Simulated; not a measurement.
# B2SiH4O at 6 levels of theory: results, times and hardware

B2SiH4O has 8 atoms, and is taken here as neutral and with spin multiplicity 1. A run at the CCSD(T)/def2-TZVPP level (191 basis functions) finished in 26 s, on 2 threads of an Intel Xeon Platinum 8488C (Sapphire Rapids).

Neighbour distances include: B–Si 1.83 to 2.04 Å, B–O 1.36 Å, B–B 1.62 Å, Si–H 1.49 to 1.61 Å. Single points, run with an electronic-structure code. Settings: def2-TZVPP (191 functions). Hardware for each run: 2 threads of an Intel Xeon Platinum 8488C (Sapphire Rapids).
- PBE-D4: 1.4 s; energy −416.53218 hartree
- r²SCAN-D4: 2.5 s; energy −416.74211 hartree
- B3LYP-D4: 2.0 s; energy −416.87417 hartree
- PBE0-D4: 2.0 s; energy −416.56682 hartree, HOMO–LUMO gap 5.43 eV
- ωB97M-V: 5.5 s; energy −416.75973 hartree
- CCSD(T) (8 frozen orbitals): 26 s; energy −416.11679 hartree, correlation energy −0.63127 hartree

With matching settings and hardware, r²SCAN-D4 took about 1.7 times as long as PBE-D4, ωB97M-V about 3.8 times and CCSD(T) about 18 times.

The CCSD(T) run was launched with `dft run in.yaml --threads 2 --pin off --events-out ev --progress --plain --max-ram 4352MiB`.

Each time is the wall time of a single run on a host shared with other jobs, which makes it rough. The times of the program are those of a development build of December 2026. Unless noted, its times include a search for a lower state from other starts. The results hold for the settings shown, and need not be converged.
